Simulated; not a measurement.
# AuGa15N16: results and run times by method

The system is a supercell of composition AuGa15N16. A run at the r²SCAN level (32 atoms, 4×4×2 k mesh) needed 2.5 min, on 1 thread of an Intel Xeon Platinum 8259CL (Cascade Lake).

Starting cell: 32 atoms, edges of 6.360, 6.360 and 10.332 Å, angles of 90°, 90° and 120°, 11.31 Å³ per atom. Relaxation of the atoms, computed with an electronic-structure code. Further output: populations and field gradients. Settings: plane waves to 420 eV with PAW; a 4×4×2 k mesh; no spin polarisation. PBE took 4.9 min on 1 thread of an Intel Xeon Platinum 8259CL (Cascade Lake). Result: no gap.

Cell: 32 atoms, edges of 6.360, 6.360 and 10.332 Å, angles of 90°, 90° and 120°, 11.31 Å³ per atom. Its atoms' positions may differ from those above. Single point with forces, stress, populations and field gradients, computed with an electronic-structure code. Settings: plane waves to 500 eV with PAW; a 4×4×2 k mesh; no spin polarisation. r²SCAN took 2.5 min on 1 thread of an Intel Xeon Platinum 8259CL (Cascade Lake). Result: no gap, pressure 5.1 GPa, largest force 0.107 eV/Å.

The r²SCAN run was launched with `dft run input.yaml --threads 1 --pin off --max-ram 3072MiB --backend cpu --events-out ev --progress --plain --runs-dir out`.

Times are wall-clock times, each measured once on a shared host, where other jobs can slow it. The program was a development build of December 2026, and later builds may differ in speed. Results belong to these settings; their convergence is not shown here.
